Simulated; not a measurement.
# Timings for SiH2OF: PBE, CCSD(T) and more

SiH2OF has 5 atoms, and is taken here as neutral and with spin multiplicity 2. A run at the CCSD(T)/def2-TZVPP level (132 basis functions) finished in 42 s, on 2 threads of an Arm Neoverse V2. Every run below took under a minute.

Neighbour distances: Si–O 1.67 Å, F–H 0.94 Å, O–H 0.96 Å. No bond of normal length joins SiHO and HF, which come within 1.72 Å. Single points, computed with an electronic-structure code. Settings: def2-TZVPP (132 functions); unrestricted. Each one ran with 2 threads of an Arm Neoverse V2.
- PBE-D4: 3.0 s; energy −465.50774 hartree
- r²SCAN-D4: 8.0 s; energy −465.71811 hartree
- B3LYP-D4: 3.5 s; energy −465.85627 hartree
- PBE0-D4: 3.6 s; energy −465.53021 hartree
- ωB97M-V: 20 s; energy −465.75950 hartree
- CCSD(T) (7 frozen orbitals): 42 s; energy −465.10791 hartree, correlation energy −0.63048 hartree

No ratio to PBE-D4 is drawn for the higher levels, because of different settings or searches for a lower state.

The CCSD(T) run was launched with `dft run in.yaml --threads 2 --pin off --events-out ev --progress --plain --max-ram 4352MiB`.

Each time is the wall time of a single run on a shared host, where other jobs can slow it. The program was a development build of December 2026, and later builds may differ in speed. Unless noted, its times include a search for a lower state from other starts. Results belong to these settings; their convergence is not shown here.
